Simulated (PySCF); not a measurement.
# C6H8O3 at 2 levels of theory: results, times and hardware

C6H8O3 (SMILES CCCc1coc(=O)o1) has 17 atoms, and is taken here as neutral and with spin multiplicity 1. An NMR calculation at the HSE06/STO-3G level (53 basis functions) needed 7.8 s in PySCF, on 1 thread of an AMD EPYC 9R14 (Zen 4). Every run below took under a minute.

Neighbour distances: C–O 1.19 to 1.38 Å, C–C 1.34 to 1.54 Å, C–H 1.07 to 1.09 Å. NMR calculations with field gradients, run with PySCF 2.14.0 (with in-house routines). Settings: density fitting. Hardware for each run: 1 thread of an AMD EPYC 9R14 (Zen 4).

| Method | Basis | Mean C shielding (ppm) | Mean H shielding (ppm) | HOMO–LUMO gap (eV) | Wall time | Notes |
| --- | --- | --- | --- | --- | --- | --- |
| PW91 | pcSseg-1 (193 functions) | 96.3 | 29.42 | 4.97 | 56 s | also a triplet excitation |
| HSE06 | STO-3G (53 functions) | 168.1 | 31.15 | 6.75 | 7.8 s | continuum solvent, cyclohexane |

No cost ratio is given, since the runs differ in settings.

Times are wall-clock times, each measured once on a host shared with other jobs, which makes it rough. Results belong to these settings; their convergence is not shown here.
